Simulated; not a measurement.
# How long does CCSD(T) take for CH7BOSi2?

CH7BOSi2 has 12 atoms, and is taken here as neutral and with spin multiplicity 1. A run at the CCSD(T)/def2-TZVPP level (275 basis functions) finished in 3.0 min, on 4 threads of an Arm Neoverse V2. Every run below took under five minutes.

Neighbour distances include: Si–O 1.62 Å, B–Si 1.86 Å, C–O 1.41 Å, Si–H 1.49 Å. Single points, computed with an electronic-structure code. Each run used 4 threads of an Arm Neoverse V2.

| Method | Basis | Energy (hartree) | Correlation energy (hartree) | HOMO–LUMO gap (eV) | Dipole (D) | Wall time | Notes |
| --- | --- | --- | --- | --- | --- | --- | --- |
| BLYP-D4 | def2-TZVPP (275 functions) | −721.37726 | – | 2.50 | – | 2.8 s |  |
| revPBE-D4 | def2-TZVPP (275 functions) | −721.27725 | – | 2.56 | – | 2.4 s |  |
| B97M-V | def2-TZVPP (275 functions) | −721.25631 | – | 2.79 | – | 11 s |  |
| r²SCAN-D4 | def2-TZVPP (275 functions) | −721.27962 | – | 2.80 | 2.98 | 6.0 s | also forces |
| HF | cc-pVTZ-DK (256 functions) | −720.65295 | – | – | 3.23 | 19 s | also forces |
| HSE06-D4 | def2-TZVPP (275 functions) | −720.98433 | – | 3.29 | – | 4.1 s |  |
| PBE0-D4 | def2-TZVPP (275 functions) | −721.00575 | – | 4.04 | – | 3.8 s |  |
| r²SCAN0-D4 | def2-TZVPP (275 functions) | −721.25326 | – | 4.19 | – | 6.0 s |  |
| PBE-QIDH | def2-TZVPP (275 functions) | −720.80136 | – | – | – | 8.0 s | 13 frozen orbitals |
| MP2 | def2-QZVPP (521 functions) | −720.21586 | −0.81352 | – | – | 31 s | 13 frozen orbitals |
| RPA@PBE | def2-TZVPP (275 functions) | −720.62787 | −1.31566 | – | – | 8.0 s | 13 frozen orbitals |
| CCSD(T) | def2-TZVPP (275 functions) | −720.22547 | −0.84748 | – | – | 3.0 min | 13 frozen orbitals |

At the same numerical settings on the same kind of machine, PBE-QIDH/def2-TZVPP took about 2.9 times as long as BLYP-D4/def2-TZVPP, RPA@PBE/def2-TZVPP about 2.9 times and CCSD(T)/def2-TZVPP about 66 times. No ratio to BLYP-D4/def2-TZVPP is drawn for r²SCAN-D4/def2-TZVPP or MP2/def2-QZVPP, since the runs differ in settings.

The CCSD(T)/def2-TZVPP run was launched with `dft run in.yaml --threads 4 --pin off --events-out ev --progress --plain --max-ram 10444MiB`.

Times are wall-clock times, each measured once on a shared host, where other jobs can slow it. The times of the program are those of a development build of December 2026. Unless noted, its times include a search for a lower state from other starts. Results belong to these settings; their convergence is not shown here.
